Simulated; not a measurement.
# C4H4BBrO: results and run times by method

C4H4BBrO (SMILES OC1=CC(Br)=CB1) has 11 atoms, and is taken here as neutral and with spin multiplicity 1. A run at the r²SCAN-D4/def2-SVP level (136 basis functions) took 1.4 s, on 2 threads of an AMD EPYC 9R45 (Zen 5).

Neighbour distances include: C–Br 1.88 Å, C–O 1.35 Å, C–C 1.34 to 1.47 Å, B–C 1.54 to 1.61 Å. Single points, computed with an electronic-structure code. Hardware for each run: 2 threads of an AMD EPYC 9R45 (Zen 5).

| Method | Basis | Energy (hartree) | HOMO–LUMO gap (eV) | Wall time | Notes |
| --- | --- | --- | --- | --- | --- |
| r²SCAN-D4 | def2-SVP (136 functions) | −2828.34691 | 1.42 | 1.4 s | no search from other starts |
| HF | STO-3G (52 functions) | −2794.75664 | – | 0.26 s |  |

No cost ratio is given, since the runs differ in settings.

The r²SCAN-D4/def2-SVP run was launched with `dft run input.yaml --threads 2 --pin off --max-ram 5220MiB --events-out events.jsonl --progress --plain --runs-dir runs`.

Each time is the wall time of a single run on a shared host, where other jobs can slow it. The times of the program are those of a development build of December 2026. Unless noted, its times include a search for a lower state from other starts. Results belong to these settings; their convergence is not shown here.
